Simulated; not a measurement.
Timings for Si2H4OCl: ωB97M-V and PBE0

Si2H4OCl has 8 atoms, and is taken here with a charge of −1 and with spin multiplicity 1. A run at the PBE0/def2-TZVPD level (208 basis functions) finished in 3.3 s, on 2 threads of an Intel Xeon Platinum 8488C (Sapphire Rapids).

Neighbour distances: Si–Cl 2.05 Å, Si–O 1.62 to 1.65 Å, Si–H 1.48 to 1.49 Å. Single point, computed with an electronic-structure code. Settings: def2-mTZVP (102 functions). ωB97M-V took 6.5 s on 4 threads of an Arm Neoverse V1. Result: energy −1116.86408 hartree.

Another geometry was used too. Neighbour distances: Si–Cl 2.08 Å, Si–O 1.65 to 1.67 Å, Si–H 1.48 to 1.50 Å. Single point, run with an electronic-structure code. Settings: def2-TZVPD (208 functions); no search from other starts. PBE0 took 3.3 s on 2 threads of an Intel Xeon Platinum 8488C (Sapphire Rapids). Result: energy −1116.51113 hartree.

The PBE0/def2-TZVPD run was launched with:
    dft run input.yaml --threads 2 --pin off --max-ram 4350MiB --events-out events.jsonl --progress --plain --runs-dir runs

Each time is the wall time of a single run on a host shared with other jobs, which makes it rough. The times of the program are those of a development build of December 2026. Unless noted, its times include a search for a lower state from other starts. Results belong to these settings; their convergence is not shown here.
